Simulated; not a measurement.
# C8H10: results and run times by method

C8H10 (SMILES C=CC1=CC(C)C=C1) has 18 atoms, and is taken here as neutral and with spin multiplicity 1. A run at the r²SCAN-D4/def2-SVP level (162 basis functions) finished in 5.4 s, on 2 threads of an Arm Neoverse V1. Every run below took under ten seconds.

Neighbour distances: C–C 1.33 to 1.53 Å, C–H 1.07 to 1.10 Å. Single points, computed with an electronic-structure code. Each run used 2 threads of an Arm Neoverse V1.

| Method | Basis | Energy (hartree) | HOMO–LUMO gap (eV) | Wall time | Notes |
| --- | --- | --- | --- | --- | --- |
| r²SCAN-D4 | def2-SVP (162 functions) | −310.39929 | 3.68 | 5.4 s | no search from other starts |
| HF | STO-3G (50 functions) | −304.97796 | – | 0.45 s |  |

No ratio is drawn from the two times, since the runs differ in settings.

The r²SCAN-D4/def2-SVP run was launched with `dft run input.yaml --threads 2 --pin off --max-ram 5220MiB --events-out events.jsonl --progress --plain --runs-dir runs`.

Times are wall-clock times, each measured once on a host shared with other jobs, which makes it rough. The program was a development build of December 2026, and later builds may differ in speed. Unless noted, its times include a search for a lower state from other starts. The results hold for the settings shown, and need not be converged.
